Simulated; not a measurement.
# AlBH4OF: results and run times by method

AlBH4OF (SMILES [BH2][Al]([OH2+])[F]) has 8 atoms, and is taken here with a charge of +1 and with spin multiplicity 1. A run at the CCSD(T)/def2-TZVPP level (191 basis functions) needed 43 s, on 2 threads of an Arm Neoverse V2. Every run below took under a minute.

Neighbour distances include: Al–F 1.62 Å, Al–O 1.88 Å, Al–B 2.13 Å, O–H 0.97 Å. Single points, run with an electronic-structure code. Settings: def2-TZVPP (191 functions). Each one ran with 2 threads of an Arm Neoverse V2.
- PBE-D4: 1.6 s; energy −444.28733 hartree
- r²SCAN-D4: 3.1 s; energy −444.52342 hartree
- B3LYP-D4: 2.3 s; energy −444.68735 hartree
- PBE0-D4: 2.3 s; energy −444.32070 hartree, HOMO–LUMO gap 5.77 eV
- ωB97M-V: 7.5 s; energy −444.56756 hartree
- CCSD(T) (8 frozen orbitals): 43 s; energy −443.87071 hartree, correlation energy −0.70214 hartree

On like hardware and at like settings, r²SCAN-D4 took about 1.9 times as long as PBE-D4, ωB97M-V about 4.6 times and CCSD(T) about 26 times.

The CCSD(T) run was launched with `dft run in.yaml --threads 2 --pin off --events-out ev --progress --plain --max-ram 4352MiB`.

Times are wall-clock times, each measured once on a shared host, where other jobs can slow it. The times of the program are those of a development build of December 2026. Unless noted, its times include a search for a lower state from other starts. The results hold for the settings shown, and need not be converged.
